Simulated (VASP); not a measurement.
# How long does r²SCAN take for B8P6?

The system is a supercell of composition B8P6 with a charge of +2 per cell. A run at the r²SCAN level (14 atoms, 2×2×2 shifted k mesh) took 2.3 min in VASP, with 1 MPI rank on an Intel Xeon Platinum 8259CL (Cascade Lake). Every run below took under five minutes.

Cell: 14 atoms, edges of 9.040, 4.520 and 4.520 Å, angles of 90°, 13.19 Å³ per atom. Single points with forces and stress, computed with VASP 6.6.1. Settings: plane waves to 520 eV with PAW (B, P); no spin polarisation. Each run used 1 MPI rank on an Intel Xeon Platinum 8259CL (Cascade Lake).
- PBEsol (3×3×3 mesh): 1.8 min; largest force 7.521 eV/Å
- r²SCAN (2×2×2 shifted mesh): 2.3 min; largest force 7.657 eV/Å

No ratio is drawn from the two times, since the runs differ in settings. The forces show that the atoms are well away from equilibrium. The time of r²SCAN includes a first step with PBE, which took 32 s.

Each step of the r²SCAN run was launched with `mpirun -np 1 vasp_std > vasp.out`.

Times are wall-clock times, each measured once on a host shared with other jobs, which makes it rough. Results belong to these settings; their convergence is not shown here.
